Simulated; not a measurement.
How long does PBE0 take for SnSiNH4F?

SnSiNH4F (SMILES F[SiH2][NH][SnH]) has 8 atoms, and is taken here as neutral and with spin multiplicity 3, which need not be its ground state. A run at the PBE0/def2-TZVPD level (212 basis functions) needed 13 s, on 1 thread of an Intel Xeon 6975P-C (Granite Rapids). Every run below took under a minute.

Neighbour distances include: Sn–N 2.08 Å, Si–F 1.63 Å, Si–N 1.73 Å, Sn–H 1.79 Å. Single point, run with an electronic-structure code. Settings: def2-TZVPD (212 functions); unrestricted; core potential. PBE0 took 13 s on 1 thread of an Intel Xeon 6975P-C (Granite Rapids). Result: energy −660.60472 hartree.

Another geometry was used too. Neighbour distances include: Sn–N 2.05 Å, Si–F 1.61 Å, Si–N 1.73 Å, Sn–H 1.82 Å. Single point, run with an electronic-structure code. Settings: def2-SVP (92 functions); unrestricted; no search from other starts; core potential. r²SCAN-D4 took 3.3 s on 1 thread of an Intel Xeon 6975P-C (Granite Rapids). Result: energy −660.54541 hartree.

The PBE0/def2-TZVPD run was launched with:
    dft run input.yaml --threads 1 --pin off --max-ram 2610MiB --events-out events.jsonl --progress --plain --runs-dir runs

Times are wall-clock times, each measured once on a shared host, where other jobs can slow it. The program was a development build of December 2026, and later builds may differ in speed. Unless noted, its times include a search for a lower state from other starts. Results belong to these settings; their convergence is not shown here.
